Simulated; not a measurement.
The cost of calculations on C7H6N2

C7H6N2 (SMILES C#Cc1nccn1C=C) has 15 atoms, and is taken here as neutral and with spin multiplicity 1. A run at the CCSD(T)/def2-SVP level (156 basis functions) finished in 2.6 min, on 2 threads of an Intel Xeon at 2.5 GHz (Skylake/Cascade Lake).

Neighbour distances: C–N 1.33 to 1.40 Å, C–C 1.23 to 1.42 Å, C–H 1.08 to 1.10 Å. Single points, run with an electronic-structure code. Each run used 2 threads of an Intel Xeon at 2.5 GHz (Skylake/Cascade Lake).

Method   Basis                       Energy (hartree)  Correlation energy (hartree)  Wall time  Notes
MP2      def2-TZVPP (363 functions)  −378.98948        −1.49520                      59 s       9 frozen orbitals
CCSD(T)  def2-SVP (156 functions)    −378.40632        −1.33024                      2.6 min    9 frozen orbitals

No cost ratio is given, since the runs differ in settings.

Another geometry was used too. Neighbour distances: C–N 1.31 to 1.39 Å, C–C 1.20 to 1.40 Å, C–H 1.05 to 1.08 Å. Single point, run with an electronic-structure code. Settings: def2-SVP (156 functions); no search from other starts. r²SCAN-D4 took 8.1 s on 2 threads of an Intel Xeon at 2.5 GHz (Skylake/Cascade Lake). Result: energy −379.25628 hartree, HOMO–LUMO gap 3.82 eV.

The CCSD(T)/def2-SVP run was launched with:
    dft run input.yaml --threads 2 --pin off --max-ram 5220MiB --events-out events.jsonl --progress --plain --runs-dir runs

Times are wall-clock times, each measured once on a host shared with other jobs, which makes it rough. The times of the program are those of a development build of December 2026. Unless noted, its times include a search for a lower state from other starts. The results hold for the settings shown, and need not be converged.
